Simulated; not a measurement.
How long does CCSD(T) take for C2H5AlSn?

C2H5AlSn has 9 atoms, and is taken here as neutral and with spin multiplicity 1. A run at the CCSD(T)/def2-SVP level (97 basis functions) needed 16 s, on 2 threads of an Intel Xeon at 2.5 GHz (Skylake/Cascade Lake).

Neighbour distances include: Al–Sn 2.69 Å, Sn–C 2.45 to 2.56 Å, Al–C 1.93 Å, C–C 1.42 Å. Single points, run with an electronic-structure code. Settings: core potential. Hardware for each run: 2 threads of an Intel Xeon at 2.5 GHz (Skylake/Cascade Lake).

Method   Basis                       Energy (hartree)  Correlation energy (hartree)  Wall time  Notes
MP2      def2-TZVPP (224 functions)  −534.63937        −0.74311                      18 s       11 frozen orbitals
CCSD(T)  def2-SVP (97 functions)     −534.22803        −0.51084                      16 s       11 frozen orbitals

No ratio is drawn from the two times, since the runs differ in settings.

The CCSD(T)/def2-SVP run was launched with:
    dft run input.yaml --threads 2 --pin off --max-ram 4350MiB --events-out events.jsonl --progress --plain --runs-dir runs

Each time is the wall time of a single run on a shared host, where other jobs can slow it. The times of the program are those of a development build of December 2026. Unless noted, its times include a search for a lower state from other starts. Results belong to these settings; their convergence is not shown here.
